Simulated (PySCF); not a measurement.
How long does CCSD(T) take for B2H5O5Cl?

B2H5O5Cl has 13 atoms, and is taken here as neutral and with spin multiplicity 1. A run at the CCSD(T)/def2-SVP level (141 basis functions) took 2.5 min in PySCF, on 2 threads of an Intel Xeon 6975P-C (Granite Rapids). Every run below took under five minutes.

Neighbour distances: B–O 1.34 to 1.53 Å, O–H 0.96 to 1.02 Å. No bond of normal length joins B2H5O5 and Cl, which come within 1.90 Å. The geometry comes from a search for a transition state. Single points, computed with PySCF 2.14.0. Settings: density fitting. Hardware for each run: 2 threads of an Intel Xeon 6975P-C (Granite Rapids).

Method     Basis                       Energy (hartree)  Correlation energy (hartree)  HOMO–LUMO gap (eV)  Dipole (D)  Wall time  Notes
PBE-D4     def2-TZVPP (329 functions)  −888.87931        –                             6.14                2.36        26 s
SVWN5      def2-TZVPP (329 functions)  −884.84728        –                             6.18                2.23        20 s
r²SCAN-D4  def2-TZVPP (329 functions)  −889.29851        –                             7.10                2.47        46 s
B3LYP-D4   def2-TZVPP (329 functions)  −889.57451        –                             7.71                2.42        20 s
PBE0-D4    def2-TZVPP (329 functions)  −888.92385        –                             8.37                2.45        21 s
ωB97M-V    def2-TZVPP (329 functions)  −889.39193        –                             12.01               2.50        1.8 min
PBE-QIDH   def2-TZVPP (329 functions)  −888.77975        –                             –                   –           21 s       12 frozen orbitals
MP2        def2-TZVPP (329 functions)  −888.19252        −1.59338                      –                   –           5.7 s      12 frozen orbitals
CCSD(T)    def2-SVP (141 functions)    −887.23126        −1.30618                      –                   –           2.5 min    12 frozen orbitals

With matching settings and hardware, ωB97M-V/def2-TZVPP took about 4.1 times as long as PBE-D4/def2-TZVPP, PBE-QIDH/def2-TZVPP about 0.81 times and MP2/def2-TZVPP about 0.22 times. A ratio under one can come from fewer iterations or a quieter host. No ratio to PBE-D4/def2-TZVPP is drawn for CCSD(T)/def2-SVP, since the runs differ in settings.

The CCSD(T)/def2-SVP run was launched with:
    python input.py

Each time is the wall time of a single run on a shared host, where other jobs can slow it. Results belong to these settings; their convergence is not shown here.
